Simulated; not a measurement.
Zn3S3: results and run times by method

Zn3S3 has 6 atoms, and is taken here with a charge of −1 and with spin multiplicity 2. A run at the RPA@PBE/def2-TZVPD level (291 basis functions) took 18 s, on 4 threads of an Intel Xeon Platinum 8488C (Sapphire Rapids), building on an earlier run.

Neighbour distances: Zn–Zn 2.56 to 2.86 Å, Zn–S 2.18 to 2.39 Å, S–S 2.17 Å. Single points, computed with an electronic-structure code. Settings: unrestricted; no search from other starts. Each run used 4 threads of an Intel Xeon Platinum 8488C (Sapphire Rapids).

Method      Basis                       Energy (hartree)  Correlation energy (hartree)  Wall time  Notes
PBE-D4      def2-TZVPD (291 functions)  −6531.71460       –                             13 s       started from an earlier run; also forces
r²SCAN-D4   def2-TZVPD (291 functions)  −6532.88779       –                             22 s       started from an earlier run
HF          STO-3G (81 functions)       −6451.91952       –                             18 s
B3LYP-D4    def2-TZVPD (291 functions)  −6533.21436       –                             23 s       started from an earlier run
PBE0-D4     def2-TZVPD (291 functions)  −6531.84982       –                             28 s       started from an earlier run
r²SCANh-D4  def2-TZVPD (291 functions)  −6532.83242       –                             35 s       started from an earlier run
MP2         def2-TZVPD (291 functions)  −6527.96833       −1.76954                      26 s       42 frozen orbitals; started from an earlier run
RPA@PBE     def2-TZVPD (291 functions)  −6528.45909       −2.42933                      18 s       42 frozen orbitals; started from an earlier run

No ratio to PBE-D4/def2-TZVPD is drawn for the higher levels, since the runs differ in settings. The highest filled level lies above zero in at least one run, where the extra charge is then held only by the finite basis. ⟨S²⟩ of the unrestricted determinant reaches 4.94, against 0.75 for a pure spin state.

The RPA@PBE/def2-TZVPD run was launched with:
    dft run in.yaml --threads 4 --pin off --events-out ev --progress --plain --max-ram 4787MiB

Times are wall-clock times, each measured once on a shared host, where other jobs can slow it. The program was a development build of December 2026, and later builds may differ in speed. Results belong to these settings; their convergence is not shown here.
